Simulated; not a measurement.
# Timings for SnSi2O: HF and r²SCAN

SnSi2O (SMILES O=[Si]=[Si]=[Sn]) has 4 atoms, and is taken here as neutral and with spin multiplicity 3, which need not be its ground state. A run at the r²SCAN-D4/def2-SVP level (76 basis functions) finished in 13 s, on 1 thread of an Arm Neoverse V2.

Neighbour distances: Sn–Si 2.45 Å, Si–Si 2.25 Å, Si–O 1.52 Å. Single points, run with an electronic-structure code. Settings: unrestricted. Each run used 1 thread of an Arm Neoverse V2.
- r²SCAN-D4 (def2-SVP, 76 functions; no search from other starts; core potential): 13 s; energy −868.18801 hartree
- HF (STO-3G, 50 functions): 17 s; energy −6608.16863 hartree

No ratio is drawn from the two times, since the runs differ in settings. ⟨S²⟩ of the unrestricted determinant reaches 3.74, against 2.00 for a pure spin state.

The r²SCAN-D4/def2-SVP run was launched with `dft run input.yaml --threads 1 --pin off --max-ram 2610MiB --events-out events.jsonl --progress --plain --runs-dir runs`.

Times are wall-clock times, each measured once on a host shared with other jobs, which makes it rough. The program was a development build of December 2026, and later builds may differ in speed. Unless noted, its times include a search for a lower state from other starts. Results belong to these settings; their convergence is not shown here.
